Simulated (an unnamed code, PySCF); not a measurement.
The cost of calculations on C2H3NS

C2H3NS (SMILES CN=C=S) has 7 atoms, and is taken here as neutral and with spin multiplicity 1. A run at the CCSD(T)/def2-QZVPP level (331 basis functions) needed 11 s in the unnamed code, on one NVIDIA H100 GPU and 2 threads of an AMD EPYC 7R13 (Zen 3).

Neighbour distances: C–S 1.58 Å, C–N 1.18 to 1.41 Å, C–H 1.09 Å. Single points, run with the unnamed code.

Method     Basis                       Energy (hartree)  Correlation energy (hartree)  HOMO–LUMO gap (eV)  Dipole (D)  Wall time  Hardware                                            Notes
LDA        def2-TZVPP (177 functions)  −528.48222        –                             4.69                –           1.2 s      2 threads, AMD EPYC 7R13 (Zen 3)
revPBE-D4  def2-TZVPP (177 functions)  −530.92508        –                             4.75                –           1.9 s      2 threads, AMD EPYC 7R13 (Zen 3)
B97M-V     def2-TZVPP (177 functions)  −530.90386        –                             5.26                –           6.5 s      2 threads, AMD EPYC 7R13 (Zen 3)
r²SCAN-D4  def2-TZVPP (177 functions)  −530.91110        –                             5.20                3.58        3.6 s      2 threads, AMD EPYC 7R13 (Zen 3)                    also forces
HSE06-D4   def2-TZVPP (177 functions)  −530.70377        –                             6.00                –           2.8 s      2 threads, AMD EPYC 7R13 (Zen 3)
PBE0-D4    def2-TZVPP (177 functions)  −530.71821        –                             6.77                –           2.7 s      2 threads, AMD EPYC 7R13 (Zen 3)
ωB97X-V    def2-TZVPP (177 functions)  −530.90310        –                             11.09               –           6.5 s      2 threads, AMD EPYC 7R13 (Zen 3)
PBE-QIDH   def2-TZVPP (177 functions)  −530.60343        –                             –                   –           4.7 s      2 threads, AMD EPYC 7R13 (Zen 3)                    8 frozen orbitals
RPA@PBE    def2-TZVPP (177 functions)  −530.56889        −1.10520                      –                   –           3.7 s      2 threads, AMD EPYC 7R13 (Zen 3)                    8 frozen orbitals
CCSD(T)    def2-TZVPP (177 functions)  −530.25702        −0.74787                      –                   –           4.2 s      1 × NVIDIA H100 + 2 threads, AMD EPYC 7R13 (Zen 3)  8 frozen orbitals
CCSD(T)    def2-QZVPP (331 functions)  −530.31845        −0.79255                      –                   –           11 s       1 × NVIDIA H100 + 2 threads, AMD EPYC 7R13 (Zen 3)  8 frozen orbitals

No ratio to LDA/def2-TZVPP is drawn for the higher levels, because of different hardware or settings or possibly different loads on the hosts.

Neighbour distances: C–S 1.58 Å, C–N 1.18 to 1.41 Å, C–H 1.09 Å. NMR calculations, computed with PySCF 2.14.0 (with in-house routines). Settings: pcSseg-2 (193 functions); density fitting. Each one ran with 1 thread of an Intel Xeon Platinum 8259CL (Cascade Lake).

Method  Mean C shielding (ppm)  Mean H shielding (ppm)  HOMO–LUMO gap (eV)
KT3     103.8                   28.34                   4.79
B97-2   100.1                   28.47                   6.47

The CCSD(T)/def2-QZVPP run was launched with:
    dft run in.yaml --threads 2 --pin off --events-out ev --progress --plain --max-ram 22528MiB --backend cuda --devices 0, --max-vram 18GiB

Each time is the wall time of a single run on a shared host, where other jobs can slow it. Other jobs may have used the GPU too. The unnamed code was a development build of December 2026, and later builds may differ in speed. Unless noted, its times include a search for a lower state from other starts. The results hold for the settings shown, and need not be converged.
